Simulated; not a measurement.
# What HF and r²SCAN cost for CH6AlGaGe

CH6AlGaGe has 10 atoms, and is taken here as neutral and with spin multiplicity 1. A run at the r²SCAN-D4/def2-SVP level (126 basis functions) finished in 2.5 s, on 2 threads of an Arm Neoverse V2. Every run below took under ten seconds.

Neighbour distances include: Ga–Ge 2.68 Å, Al–Ge 2.48 Å, Ga–Al 2.84 Å, Al–C 2.05 Å. Single points, run with an electronic-structure code. Each run used 2 threads of an Arm Neoverse V2.

| Method | Basis | Energy (hartree) | Wall time | Notes |
| --- | --- | --- | --- | --- |
| r²SCAN-D4 | def2-SVP (126 functions) | −4285.28685 | 2.5 s | no search from other starts |
| HF | STO-3G (56 functions) | −4232.36617 | 1.6 s |  |

No cost ratio is given, since the runs differ in settings.

The r²SCAN-D4/def2-SVP run was launched with `dft run input.yaml --threads 2 --pin off --max-ram 4350MiB --events-out events.jsonl --progress --plain --runs-dir runs`.

Times are wall-clock times, each measured once on a shared host, where other jobs can slow it. The times of the program are those of a development build of December 2026. Unless noted, its times include a search for a lower state from other starts. The results hold for the settings shown, and need not be converged.
